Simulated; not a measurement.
# Timings for Ga6Sb6H18: PBE, PBE0 and more

Ga6Sb6H18 has 30 atoms, and is taken here with a charge of −1 and with spin multiplicity 2. A run at the PBE0-D4/def2-TZVP level (696 basis functions) finished in 28 s, on one NVIDIA H100 GPU and 2 threads of an AMD EPYC 7R13 (Zen 3). Every run below took under a minute.

Neighbour distances: Ga–Sb 2.64 to 2.71 Å, Sb–H 1.71 to 1.72 Å, Ga–H 1.58 to 1.59 Å. Single points, computed with an electronic-structure code. Settings: def2-TZVP (696 functions); unrestricted; no search from other starts; density fitting; core potential. Hardware for each run: one NVIDIA H100 GPU and 2 threads of an AMD EPYC 7R13 (Zen 3).

| Method | Energy (hartree) | Wall time | Notes |
| --- | --- | --- | --- |
| PBE-D4 | −12999.96671 | 24 s | started from an earlier run |
| PBE0-D4 | −13000.28984 | 28 s |  |
| r²SCAN0-D4 | −13001.90156 | 32 s | started from an earlier run |

No ratio to PBE-D4 is drawn for PBE0-D4 or r²SCAN0-D4, because of different settings or a start from an earlier run. The highest filled level lies above zero in at least one run, where the extra charge is then held only by the finite basis.

The PBE0-D4 run was launched with `dft run in.yaml --threads 2 --pin off --events-out ev --progress --plain --max-ram 32768MiB --backend cuda --devices 0, --max-vram 18GiB`.

Each time is the wall time of a single run on a host shared with other jobs, which makes it rough. Other jobs may have used the GPU too. The times of the program are those of a development build of December 2026. The results hold for the settings shown, and need not be converged.
